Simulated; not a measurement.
# The cost of calculations on Cu4Te2

Cu4Te2 has 6 atoms, and is taken here as neutral and with spin multiplicity 1. A run at the MP2/def2-TZVP level (280 basis functions) finished in 24 s, on 4 threads of an Arm Neoverse V2, building on an earlier run. Every run below took under a minute.

Neighbour distances: Te–Te 2.95 Å, Cu–Te 2.51 to 2.62 Å, Cu–Cu 2.36 to 2.50 Å. Single points, computed with an electronic-structure code. Settings: def2-TZVP (280 functions); no search from other starts; core potential; started from an earlier run. Each one ran with 4 threads of an Arm Neoverse V2.

| Method | Energy (hartree) | Correlation energy (hartree) | HOMO–LUMO gap (eV) | Dipole (D) | Wall time | Notes |
| --- | --- | --- | --- | --- | --- | --- |
| LDA | −7086.61924 | – | 1.31 | – | 5.0 s |  |
| PBE-D4 | −7097.42007 | – | 1.33 | 2.79 | 11 s | also forces |
| r²SCAN-D4 | −7098.53856 | – | 1.56 | – | 22 s |  |
| PBE0-D4 | −7097.41152 | – | 2.95 | – | 23 s |  |
| PBE-QIDH | −7095.92656 | – | – | – | 35 s | 44 frozen orbitals |
| MP2 | −7092.57473 | −2.71571 | – | – | 24 s | 44 frozen orbitals |

No ratio to PBE-D4 is drawn for the higher levels, since the runs differ in settings.

The MP2 run was launched with `dft run in.yaml --threads 4 --pin off --events-out ev --progress --plain --max-ram 4787MiB`.

Each time is the wall time of a single run on a shared host, where other jobs can slow it. The times of the program are those of a development build of December 2026. The results hold for the settings shown, and need not be converged.
